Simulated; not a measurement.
# BNH2Se at 6 levels of theory: results, times and hardware

BNH2Se (SMILES N=B[SeH]) has 5 atoms, and is taken here as neutral and with spin multiplicity 1. A run at the CCSD(T)/def2-TZVPP level (138 basis functions) finished in 21 s, on 2 threads of an Arm Neoverse V1. Every run below took under a minute.

Neighbour distances: B–Se 1.91 Å, B–N 1.24 Å, Se–H 1.47 Å, N–H 0.99 Å. Single points, computed with an electronic-structure code. Settings: def2-TZVPP (138 functions). Each run used 2 threads of an Arm Neoverse V1.
- PBE-D4: 1.3 s; energy −2481.95069 hartree
- r²SCAN-D4: 3.0 s; energy −2482.35436 hartree
- B3LYP-D4: 2.0 s; energy −2482.46147 hartree
- PBE0-D4: 1.8 s; energy −2482.03091 hartree, HOMO–LUMO gap 6.87 eV
- ωB97M-V: 6.5 s; energy −2482.24898 hartree
- CCSD(T) (11 frozen orbitals): 21 s; energy −2480.80619 hartree, correlation energy −0.60864 hartree

With matching settings and hardware, r²SCAN-D4 took about 2.3 times as long as PBE-D4, ωB97M-V about 5.0 times and CCSD(T) about 16 times.

The CCSD(T) run was launched with `dft run in.yaml --threads 2 --pin off --events-out ev --progress --plain --max-ram 4352MiB`.

Each time is the wall time of a single run on a shared host, where other jobs can slow it. The times of the program are those of a development build of December 2026. Unless noted, its times include a search for a lower state from other starts. Results belong to these settings; their convergence is not shown here.
